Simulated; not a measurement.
# The cost of calculations on Ca2S

Ca2S has 3 atoms, and is taken here with a charge of +1 and with spin multiplicity 4, which need not be its ground state. A run at the CCSD(T)/def2-TZVPP level (114 basis functions) finished in 6.0 s, on 4 threads of an Intel Xeon at 2.6 GHz, building on an earlier run. Every run below took under ten seconds.

Neighbour distances: Ca–S 2.72 Å. Single points, computed with an electronic-structure code. Settings: unrestricted; no search from other starts. Hardware for each run: 4 threads of an Intel Xeon at 2.6 GHz.

| Method | Basis | Energy (hartree) | Correlation energy (hartree) | Wall time | Notes |
| --- | --- | --- | --- | --- | --- |
| PBE-D4 | def2-TZVP (109 functions) | −1752.54807 | – | 2.3 s | started from an earlier run |
| r²SCAN-D4 | def2-TZVP (109 functions) | −1753.06058 | – | 5.5 s | started from an earlier run |
| HF | STO-3G (35 functions) | −1733.07763 | – | 0.20 s |  |
| CAM-B3LYP-D4 | def2-TZVP (109 functions) | −1753.23718 | – | 3.2 s | started from an earlier run |
| LC-ωPBE | def2-TZVP (109 functions) | −1752.72668 | – | 3.3 s | started from an earlier run |
| ωB97M-V | def2-TZVP (109 functions) | −1753.07845 | – | 8.5 s | started from an earlier run |
| MP2 | def2-TZVP (109 functions) | −1751.44148 | −0.50611 | 1.1 s | 15 frozen orbitals; started from an earlier run |
| RPA@PBE | def2-TZVP (109 functions) | −1751.75622 | −0.85842 | 2.0 s | 15 frozen orbitals; started from an earlier run |
| CCSD(T) | def2-TZVPP (114 functions) | −1751.51148 | −0.57604 | 6.0 s | 15 frozen orbitals; started from an earlier run |

No ratio to PBE-D4/def2-TZVP is drawn for the higher levels, because of different settings or a start from an earlier run.

The CCSD(T)/def2-TZVPP run was launched with `dft run in.yaml --threads 4 --pin off --events-out ev --progress --plain --max-ram 3916MiB`.

Each time is the wall time of a single run on a host shared with other jobs, which makes it rough. The times of the program are those of a development build of December 2026. The results hold for the settings shown, and need not be converged.
